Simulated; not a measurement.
# The cost of calculations on ZnSi31

The system is a supercell of composition ZnSi31 with a charge of −1 per cell. A run at the HSE06 level (32 atoms, 1×1×1 shifted k mesh) needed 35 s, on one NVIDIA H100 GPU and 2 threads of an AMD EPYC 7R13 (Zen 3), building on an earlier run. Every run below took under five minutes.

Cell: 32 atoms, edges of 9.474 Å, angles of 109.5°, 20.46 Å³ per atom. Single points with forces, computed with an electronic-structure code. Settings: a 1×1×1 shifted k mesh; spin-polarised; total moment held. Each run used one NVIDIA H100 GPU and 2 threads of an AMD EPYC 7R13 (Zen 3).

| Method | Basis | Gap (eV) | Largest force (eV/Å) | Net moment (μB) | Wall time | Notes |
| --- | --- | --- | --- | --- | --- | --- |
| PBE | PAW (an earlier set), 550 eV | 0.18 | 0.004 | 1.00 | 6.1 s |  |
| r²SCAN | PAW (an earlier set), 500 eV | 0.32 | 0.078 | 1.00 | 12 s |  |
| HSE06 | PAW (an earlier set), 420 eV | – | 0.247 | – | 35 s | started from an earlier run; also populations, field gradients and analysis of states |

No ratio to PBE is drawn for r²SCAN or HSE06, since the runs differ in settings. At one k point in this cell, the results of HSE06 may be off.

Another structure of this composition, at the start: 32 atoms, edges of 9.429 Å, angles of 109.5°, 20.16 Å³ per atom. Relaxation of the atoms, run with an electronic-structure code. Further output: populations. Settings: plane waves to 500 eV with PAW; a 2×2×2 shifted k mesh; spin-polarised. r²SCAN took 3.5 min on 8 threads of an Arm Neoverse V1. Result: no gap, net moment 0.50 μB.

The r²SCAN (relaxation) run was launched with `dft run input.yaml --threads 8 --pin off --max-ram 20480MiB --backend cpu --events-out ev --progress --plain --runs-dir out`.

Times are wall-clock times, each measured once on a host shared with other jobs, which makes it rough. Other jobs may have used the GPU too. The times of the program are those of a development build of December 2026. With spin, its times can include a search for a lower state. Gaps lie between the cell's highest filled and lowest empty level on the k mesh. The 1×1×1 mesh is coarse, and a denser one would cost more. Some runs may not have reached the lowest state. Results belong to these settings; their convergence is not shown here.
